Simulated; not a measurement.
# What PBE and r²SCAN cost for BaMg2Pb2

The system is a crystal of composition BaMg2Pb2. A run at the r²SCAN level (5 atoms, 8×8×4 k mesh) took 27 s, on 1 thread of an Intel Xeon Platinum 8375C (Ice Lake). Every run below took under a minute.

Starting cell: 5 atoms, space group P4mm, edges of 4.108, 4.108 and 8.156 Å, angles of 90°, 27.52 Å³ per atom. Relaxation of cell and atoms, computed with an electronic-structure code. Settings: plane waves to 420 eV with PAW; a 4×4×2 k mesh; no spin polarisation. PBE took 42 s on 1 thread of an Intel Xeon Platinum 8375C (Ice Lake). Result: relaxed volume 32.59 Å³/atom, no gap.

Another cell: 5 atoms, space group P4/mmm, edges of 4.758, 4.758 and 7.162 Å, angles of 90°, 32.42 Å³ per atom. Single point with forces and stress, run with an electronic-structure code. Settings: plane waves to 500 eV with PAW; an 8×8×4 k mesh; no spin polarisation. r²SCAN took 27 s on 1 thread of an Intel Xeon Platinum 8375C (Ice Lake). Result: no gap, pressure −0.7 GPa, largest force 0.109 eV/Å.

The r²SCAN run was launched with `dft run input.yaml --threads 1 --pin off --max-ram 2560MiB --backend cpu --events-out ev --progress --plain --runs-dir out`.

Each time is the wall time of a single run on a host shared with other jobs, which makes it rough. The program was a development build of December 2026, and later builds may differ in speed. Results belong to these settings; their convergence is not shown here.
